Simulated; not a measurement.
# BPH2O2: results and run times by method

BPH2O2 (SMILES O=BOP) has 6 atoms, and is taken here as neutral and with spin multiplicity 1. A run at the CCSD(T)/def2-TZVPP level (163 basis functions) took 25 s, on 2 threads of an Arm Neoverse V2. Every run below took under a minute.

Neighbour distances: P–O 1.70 Å, B–O 1.21 to 1.32 Å, P–H 1.43 Å. Single points, run with an electronic-structure code. Each one ran with 2 threads of an Arm Neoverse V2.
- PBE0 (def2-TZVPD, 178 functions; also forces): 3.0 s; energy −517.69499 hartree, HOMO–LUMO gap 6.81 eV, dipole 4.49 D
- CCSD(T) (def2-TZVPP, 163 functions; 8 frozen orbitals): 25 s; energy −517.24207 hartree, correlation energy −0.74798 hartree

No cost ratio is given, since the runs differ in settings.

Another geometry was used too. Neighbour distances: P–O 1.65 Å, B–O 1.20 to 1.29 Å, P–H 1.41 Å. Single point, run with an electronic-structure code. Settings: def2-SVP (70 functions); no search from other starts. r²SCAN-D4 took 0.95 s on 2 threads of an Arm Neoverse V2. Result: energy −517.56793 hartree.

The CCSD(T)/def2-TZVPP run was launched with `dft run input.yaml --threads 2 --pin off --max-ram 4350MiB --events-out events.jsonl --progress --plain --runs-dir runs`.

Times are wall-clock times, each measured once on a shared host, where other jobs can slow it. The program was a development build of December 2026, and later builds may differ in speed. Unless noted, its times include a search for a lower state from other starts. Results belong to these settings; their convergence is not shown here.
